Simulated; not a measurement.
Timings for NaPt3: PBE, CCSD(T) and more

NaPt3 has 4 atoms, and is taken here with a charge of +1 and with spin multiplicity 1. A run at the CCSD(T)/def2-TZVP level (152 basis functions) took 1.9 min, on 4 threads of an AMD EPYC 7B13 (Zen 3), building on an earlier run.

Neighbour distances: Pt–Pt 2.48 Å, Na–Pt 3.00 Å. Single points, run with an electronic-structure code. Settings: def2-TZVP (152 functions); no search from other starts; core potential; started from an earlier run. Each run used 4 threads of an AMD EPYC 7B13 (Zen 3).

Method     Energy (hartree)  Correlation energy (hartree)  HOMO–LUMO gap (eV)  Wall time  Notes
PBE-D4     −520.19052        –                             0.22                1.8 s
revPBE-D4  −520.39496        –                             0.26                1.8 s
r²SCAN-D4  −520.28191        –                             0.55                3.5 s
B3LYP-D4   −520.29214        –                             2.12                2.8 s
BHLYP-D4   −519.68432        –                             5.02                3.2 s
PBE0-D4    −520.02107        –                             2.60                2.4 s
RPA@PBE    −518.80312        −1.96556                      –                   16 s       1 frozen orbital
CCSD(T)    −518.36937        −1.46168                      –                   1.9 min    1 frozen orbital

No ratio to PBE-D4 is drawn for the higher levels, because of a start from an earlier run.

The CCSD(T) run was launched with:
    dft run in.yaml --threads 4 --pin off --events-out ev --progress --plain --max-ram 3916MiB

Each time is the wall time of a single run on a shared host, where other jobs can slow it. The times of the program are those of a development build of December 2026. Results belong to these settings; their convergence is not shown here.
